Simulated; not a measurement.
# C2H11NOSi3: results and run times by method

C2H11NOSi3 (SMILES N[SiH]1C[SiH2]C[SiH2]O1) has 18 atoms, and is taken here as neutral and with spin multiplicity 3, which need not be its ground state. A run at the PBE0/def2-SVPD level (243 basis functions) took 67 s, on 4 threads of an Arm Neoverse V1.

Neighbour distances include: Si–O 1.66 to 1.67 Å, Si–N 1.72 Å, Si–C 1.88 to 1.89 Å, Si–H 1.49 to 1.50 Å. Single point, run with an electronic-structure code. Settings: def2-SVPD (243 functions); unrestricted. PBE0 took 67 s on 4 threads of an Arm Neoverse V1. Result: energy −1080.18756 hartree.

Another geometry was used too. Neighbour distances include: Si–O 1.62 to 1.63 Å, Si–N 1.72 Å, Si–C 1.89 to 1.90 Å, Si–H 1.46 to 1.47 Å. Single point, computed with an electronic-structure code. Settings: def2-SVP (165 functions); unrestricted; no search from other starts. r²SCAN-D4 took 9.0 s on 4 threads of an Arm Neoverse V1. Result: energy −1080.56998 hartree.

The PBE0/def2-SVPD run was launched with `dft run input.yaml --threads 4 --pin off --max-ram 7830MiB --events-out events.jsonl --progress --plain --runs-dir runs`.

Each time is the wall time of a single run on a host shared with other jobs, which makes it rough. The program was a development build of December 2026, and later builds may differ in speed. Unless noted, its times include a search for a lower state from other starts. The results hold for the settings shown, and need not be converged.
